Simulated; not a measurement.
# The cost of calculations on Al3BN2

The system is a crystal of composition Al3BN2. A run at the r²SCAN level (12 atoms, 12×12×2 k mesh) needed 25 s, on 1 thread of an Intel Xeon at 2.5 GHz (Skylake/Cascade Lake).

Cell: 12 atoms, space group P6_3/mmc, edges of 2.868, 2.868 and 15.741 Å, angles of 90°, 90° and 120°, 9.34 Å³ per atom. Single points with forces and stress, run with an electronic-structure code. Settings: a 12×12×2 k mesh; no spin polarisation. Each one ran with 1 thread of an Intel Xeon at 2.5 GHz (Skylake/Cascade Lake).
- PBE (plane waves to 420 eV with PAW): 16 s; no gap, pressure 0.0 GPa, largest force 0.003 eV/Å
- r²SCAN (plane waves to 500 eV with PAW): 25 s; no gap, pressure −4.6 GPa, largest force 0.171 eV/Å

No ratio is drawn from the two times, since the runs differ in settings.

The r²SCAN run was launched with `dft run input.yaml --threads 1 --pin off --max-ram 2560MiB --backend cpu --events-out ev --progress --plain --runs-dir out`.

Each time is the wall time of a single run on a shared host, where other jobs can slow it. The times of the program are those of a development build of December 2026. The results hold for the settings shown, and need not be converged.
